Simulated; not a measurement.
# Timings for Ti2BN: PBE and r²SCAN

The system is a crystal of composition Ti2BN. A run at the r²SCAN level (8 atoms, 10×10×10 k mesh) finished in 76 s, on 1 thread of an Intel Xeon at 2.5 GHz (Skylake/Cascade Lake).

Cell: 8 atoms, space group I4_1/amd, edges of 5.340 Å, angles of 131.6°, 131.6° and 70.8°, 10.42 Å³ per atom. Single points with forces and stress, run with an electronic-structure code. Settings: a 10×10×10 k mesh; no spin polarisation. Each run used 1 thread of an Intel Xeon at 2.5 GHz (Skylake/Cascade Lake).

| Method | Basis | Gap (eV) | Pressure (GPa) | Largest force (eV/Å) | Wall time | Notes |
| --- | --- | --- | --- | --- | --- | --- |
| PBE | PAW, 420 eV | none | 0.0 | 0.000 | 4.9 min | also bands on a path, DOS, Bader charges, populations and fields on a grid |
| r²SCAN | PAW, 500 eV | none | −1.5 | 0.057 | 76 s |  |

No ratio is drawn from the two times, since the runs differ in settings.

The r²SCAN run was launched with `dft run input.yaml --threads 1 --pin off --max-ram 2560MiB --backend cpu --events-out ev --progress --plain --runs-dir out`.

Each time is the wall time of a single run on a shared host, where other jobs can slow it. The times of the program are those of a development build of December 2026. Results belong to these settings; their convergence is not shown here.
